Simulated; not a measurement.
# Timings for Sn6: PBE, PBE0 and more

Sn6 has 6 atoms, and is taken here with a charge of −1 and with spin multiplicity 2. A run at the PBE0-D4/def2-TZVPD level (336 basis functions) took 45 s, on 4 threads of an Arm Neoverse V1, building on an earlier run. Every run below took under a minute.

Neighbour distances: Sn–Sn 2.88 to 3.16 Å. Single points, computed with an electronic-structure code. Settings: def2-TZVPD (336 functions); unrestricted; no search from other starts; core potential; started from an earlier run. Each run used 4 threads of an Arm Neoverse V1.
- PBE-D4 (also forces): 21 s; energy −1286.17089 hartree
- r²SCAN-D4: 41 s; energy −1286.63597 hartree
- PBE0-D4: 45 s; energy −1286.20114 hartree

No ratio to PBE-D4 is drawn for r²SCAN-D4 or PBE0-D4, since the runs differ in settings.

The PBE0-D4 run was launched with `dft run in.yaml --threads 4 --pin off --events-out ev --progress --plain --max-ram 6963MiB`.

Times are wall-clock times, each measured once on a host shared with other jobs, which makes it rough. The times of the program are those of a development build of December 2026. The results hold for the settings shown, and need not be converged.
